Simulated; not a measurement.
# Timings for SiHSO: PBE, CCSD(T) and more

SiHSO has 4 atoms, and is taken here with a charge of +1 and with spin multiplicity 1. A run at the CCSD(T)/def2-TZVPP level (129 basis functions) needed 12 s, on 2 threads of an Arm Neoverse V2. Every run below took under a minute.

Neighbour distances: S–O 1.55 Å, Si–O 1.64 Å, Si–H 1.51 Å. Single points, computed with an electronic-structure code. Settings: def2-TZVPP (129 functions). Each run used 2 threads of an Arm Neoverse V2.

| Method | Energy (hartree) | Correlation energy (hartree) | HOMO–LUMO gap (eV) | Wall time | Notes |
| --- | --- | --- | --- | --- | --- |
| PBE-D4 | −762.78358 | – | – | 1.6 s |  |
| r²SCAN-D4 | −763.06862 | – | – | 3.3 s |  |
| B3LYP-D4 | −763.20374 | – | – | 1.6 s |  |
| PBE0-D4 | −762.81298 | – | 2.01 | 1.6 s |  |
| ωB97M-V | −763.09269 | – | – | 12 s |  |
| CCSD(T) | −762.11225 | −0.55915 | – | 12 s | 11 frozen orbitals |

With matching settings and hardware, r²SCAN-D4 took about 2.0 times as long as PBE-D4, ωB97M-V about 7.2 times and CCSD(T) about 7.2 times. The T1 diagnostic reaches 0.059, so coupled cluster is less dependable here than usual.

The CCSD(T) run was launched with `dft run in.yaml --threads 2 --pin off --events-out ev --progress --plain --max-ram 4352MiB`.

Each time is the wall time of a single run on a host shared with other jobs, which makes it rough. The times of the program are those of a development build of December 2026. Unless noted, its times include a search for a lower state from other starts. Results belong to these settings; their convergence is not shown here.
